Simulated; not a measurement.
# What PBE and r²SCAN cost for Cs2Ba2O3

The system is a crystal of composition Cs2Ba2O3. A run at the r²SCAN level (14 atoms, 4×3×4 k mesh) finished in 2.0 min, on 1 thread of an Intel Xeon Platinum 8488C (Sapphire Rapids). Every run below took under five minutes.

Cell: 14 atoms, space group P2_1/c, edges of 7.711, 7.870 and 7.678 Å, angles of 90°, 117.5° and 90°, 29.52 Å³ per atom. Single points with forces, stress, populations and field gradients, run with an electronic-structure code. Settings: a 4×3×4 k mesh; no spin polarisation. Hardware for each run: 1 thread of an Intel Xeon Platinum 8488C (Sapphire Rapids).

| Method | Basis | Gap (eV) | Pressure (GPa) | Largest force (eV/Å) | Wall time |
| --- | --- | --- | --- | --- | --- |
| PBE | PAW, 420 eV | 1.64 | −1.0 | 0.101 | 57 s |
| r²SCAN | PAW, 500 eV | 2.05 | −1.9 | 0.111 | 2.0 min |

No cost ratio is given, since the runs differ in settings.

The r²SCAN run was launched with `dft run input.yaml --threads 1 --pin off --max-ram 2560MiB --backend cpu --events-out ev --progress --plain --runs-dir out`.

Times are wall-clock times, each measured once on a host shared with other jobs, which makes it rough. The program was a development build of December 2026, and later builds may differ in speed. Gaps are read on the k mesh, which can miss the band edges. Results belong to these settings; their convergence is not shown here.
